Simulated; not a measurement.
# What PBE and r²SCAN cost for HgCd2O3

The system is a periodic cell of composition HgCd2O3. A run at the r²SCAN level (6 atoms, 12×12×4 k mesh) needed 20 s, on 4 threads of an Intel Xeon Platinum 8375C (Ice Lake), building on an earlier run. Every run below took under a minute.

Cell: 6 atoms, edges of 3.484, 3.484 and 9.234 Å, angles of 101.2°, 101.2° and 60°, 15.77 Å³ per atom. Single points, computed with an electronic-structure code. Settings: a 12×12×4 k mesh; no spin polarisation. Each one ran with 4 threads of an Intel Xeon Platinum 8375C (Ice Lake).

| Method | Basis | Gap (eV) | Pressure (GPa) | Largest force (eV/Å) | Wall time | Notes |
| --- | --- | --- | --- | --- | --- | --- |
| PBE | PAW, 420 eV | none | 0.0 | 0.010 | 32 s | also forces, stress, bands on a path, DOS, Bader charges, populations and fields on a grid |
| PBEsol | PAW, 420 eV | none | −5.3 | 0.084 | 56 s | also forces, stress, bands on a path, DOS, Bader charges, populations and fields on a grid |
| r²SCAN | PAW, 500 eV | 0.34 | – | – | 20 s | started from an earlier run; also analysis of states |

No ratio to PBE is drawn for r²SCAN, since the runs differ in settings.

The r²SCAN run was launched with `dft run input.yaml --threads 4 --pin off --max-ram 8192MiB --backend cpu --events-out ev --progress --plain --runs-dir out`.

Each time is the wall time of a single run on a shared host, where other jobs can slow it. The times of the program are those of a development build of December 2026. Gaps are read on the k mesh, which can miss the band edges. Results belong to these settings; their convergence is not shown here.
